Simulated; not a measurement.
How long does CCSD(T) take for SnH2OCl?

SnH2OCl has 5 atoms, and is taken here with a charge of −1 and with spin multiplicity 1. A run at the CCSD(T)/def2-TZVPPD level (181 basis functions) took 69 s, on 2 threads of an Arm Neoverse V2. Every run below took under five minutes.

Neighbour distances: Sn–O 1.88 Å, Sn–H 1.87 Å, Cl–H 1.29 Å. No bond of normal length joins SnHO and HCl, which come within 3.88 Å. Single points, run with an electronic-structure code. Settings: def2-TZVPPD (181 functions); core potential. Each run used 2 threads of an Arm Neoverse V2.

Method     Energy (hartree)  Correlation energy (hartree)  HOMO–LUMO gap (eV)  Wall time  Notes
PBE-D4     −750.73518        –                             –                   2.0 s
r²SCAN-D4  −751.00493        –                             –                   3.5 s
B3LYP-D4   −751.09560        –                             –                   2.2 s
PBE0-D4    −750.76192        –                             2.76                2.2 s
ωB97M-V    −750.89042        –                             –                   8.0 s
CCSD(T)    −749.73893        −0.84441                      –                   69 s       10 frozen orbitals

On like hardware and at like settings, r²SCAN-D4 took about 1.7 times as long as PBE-D4, ωB97M-V about 3.9 times and CCSD(T) about 33 times.

The CCSD(T) run was launched with:
    dft run in.yaml --threads 2 --pin off --events-out ev --progress --plain --max-ram 4352MiB

Each time is the wall time of a single run on a host shared with other jobs, which makes it rough. The program was a development build of December 2026, and later builds may differ in speed. Unless noted, its times include a search for a lower state from other starts. The results hold for the settings shown, and need not be converged.
